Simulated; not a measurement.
SiN3H6Cl: results and run times by method

SiN3H6Cl has 11 atoms, and is taken here with a charge of +1 and with spin multiplicity 2. A run at the ωB97M-V/aug-cc-pVTZ level (376 basis functions) needed 90 s, on 4 threads of an Arm Neoverse V2. Every run below took under five minutes.

Neighbour distances: Si–Cl 2.09 Å, Si–N 1.70 Å, N–H 1.01 Å. Single points with forces, run with an electronic-structure code. Settings: unrestricted. Each run used 4 threads of an Arm Neoverse V2.

Method   Basis                        Energy (hartree)  Wall time
HSE06    aug-cc-pVDZ (177 functions)  −916.91305        23 s
ωB97M-V  aug-cc-pVTZ (376 functions)  −917.36588        90 s

No ratio is drawn from the two times, since the runs differ in settings.

The ωB97M-V/aug-cc-pVTZ run was launched with:
    dft run in.yaml --threads 4 --pin off --events-out ev --progress --plain --max-ram 10444MiB

Each time is the wall time of a single run on a shared host, where other jobs can slow it. The program was a development build of December 2026, and later builds may differ in speed. Unless noted, its times include a search for a lower state from other starts. The results hold for the settings shown, and need not be converged.
